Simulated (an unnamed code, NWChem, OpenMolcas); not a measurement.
# What PBE and CCSD(T) cost for C2HF2Si

C2HF2Si (SMILES [C]#C[SiH](F)F) has 6 atoms, and is taken here as neutral and with spin multiplicity 2. A run at the CCSD(T)/def2-SVP level (79 basis functions) finished in 25 s in the unnamed code, on 1 thread of an Arm Neoverse V2.

Neighbour distances: Si–F 1.61 Å, Si–C 1.82 Å, C–C 1.22 Å, Si–H 1.47 Å. Single points, computed with the unnamed code. Settings: def2-SVP (79 functions); unrestricted. Each one ran with 1 thread of an Arm Neoverse V2.

| Method | Energy (hartree) | Correlation energy (hartree) | Wall time | Notes |
| --- | --- | --- | --- | --- |
| BLYP | −565.58339 | – | 6.6 s |  |
| PBE | −565.18651 | – | 6.0 s |  |
| r²SCAN | −565.47373 | – | 8.1 s |  |
| HF | −563.80383 | – | 2.7 s |  |
| B3LYP | −565.64270 | – | 6.3 s |  |
| PBE0-D4 | −565.22108 | – | 6.3 s |  |
| ωB97M-V | −565.53144 | – | 22 s |  |
| B2PLYP | −565.27927 | – | 7.2 s | 9 frozen orbitals |
| MP2 | −564.44489 | −0.64106 | 6.6 s | 9 frozen orbitals |
| RPA@PBE | −564.77646 | −1.03513 | 9.0 s | 9 frozen orbitals |
| CCSD(T) | −564.51060 | −0.70677 | 25 s | 9 frozen orbitals |

No ratio to PBE is drawn for the higher levels, because of different settings or searches for a lower state. ⟨S²⟩ of the unrestricted determinant reaches 1.23, against 0.75 for a pure spin state. MP2 gives 91 % of the correlation energy of CCSD(T).

Another geometry was used too. Neighbour distances: Si–F 1.58 Å, Si–C 1.81 Å, C–C 1.21 Å, Si–H 1.47 Å. Single points, computed with OpenMolcas 26.06. Settings: def2-SVPD (118 functions); unrestricted. Hardware for each run: 1 thread of an Intel Xeon 6975P-C (Granite Rapids).

| Method | Energy (hartree) | Dipole (D) | Notes |
| --- | --- | --- | --- |
| PBE | −565.20753 | 1.38 | also forces |
| r²SCAN | −565.49245 | 1.48 |  |
| HF | −563.82117 | 1.84 | also forces |
| PBE0 | −565.23680 | 1.56 | also forces |

⟨S²⟩ of the unrestricted determinant reaches 1.19, against 0.75 for a pure spin state.

The geometry is the same as just above. Single points with forces, run with NWChem 7.3.0. Settings: def2-SVPD (118 functions); unrestricted. Each one ran with 1 thread of an Intel Xeon Platinum 8488C (Sapphire Rapids).

| Method | Energy (hartree) | Correlation energy (hartree) | Dipole (D) | Notes |
| --- | --- | --- | --- | --- |
| SVWN5 | −562.51619 | – | 1.43 |  |
| HF | −563.82117 | – | 1.84 |  |
| B3LYP | −565.66440 | – | 1.53 |  |
| MP2 | −564.49443 | −0.67326 | – | 9 frozen orbitals |

⟨S²⟩ of the unrestricted determinant reaches 1.19, against 0.75 for a pure spin state.

The CCSD(T)/def2-SVP run was launched with `dft run run.yaml --threads 1 --pin off --max-ram 3480MiB --events-out events.jsonl --progress --plain --runs-dir runs`.

Each time is the wall time of a single run on a host shared with other jobs, which makes it rough. The unnamed code was a development build of December 2026, and later builds may differ in speed. Unless noted, its times include a search for a lower state from other starts. The results hold for the settings shown, and need not be converged.
